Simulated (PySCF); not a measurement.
# What PBE and B3LYP cost for C3H3O3

C3H3O3 (SMILES O=C1O[CH]CO1) has 9 atoms, and is taken here as neutral and with spin multiplicity 2. A run at the B3LYP-D3(BJ)/def2-TZVP level (204 basis functions) finished in 16 s in PySCF, on 1 thread of an Arm Neoverse V2. Every run below took under a minute.

Neighbour distances: C–O 1.18 to 1.42 Å, C–C 1.49 Å, C–H 1.09 to 1.11 Å. Single points, run with PySCF 2.14.0 (with in-house routines). Settings: def2-TZVP (204 functions); unrestricted; density fitting. Each one ran with 1 thread of an Arm Neoverse V2.

| Method | Energy (hartree) | Dipole (D) | Wall time |
| --- | --- | --- | --- |
| BLYP-D3(BJ) | −341.82299 | 4.48 | 20 s |
| PBE-D3(BJ) | −341.51781 | 4.43 | 20 s |
| TPSS-D3(BJ) | −341.93908 | 4.51 | 39 s |
| B3LYP-D3(BJ) | −341.89220 | 4.68 | 16 s |
| BHandHLYP | −341.70080 | 4.94 | 15 s |
| PBE0-D3(BJ) | −341.51773 | 4.67 | 16 s |

On like hardware and at like settings, PBE0-D3(BJ) took about 0.78 times as long as PBE-D3(BJ). A ratio under one can come from fewer iterations or a quieter host. No ratio to PBE-D3(BJ) is drawn for TPSS-D3(BJ), since the runs differ in settings.

Each time is the wall time of a single run on a host shared with other jobs, which makes it rough. Results belong to these settings; their convergence is not shown here.
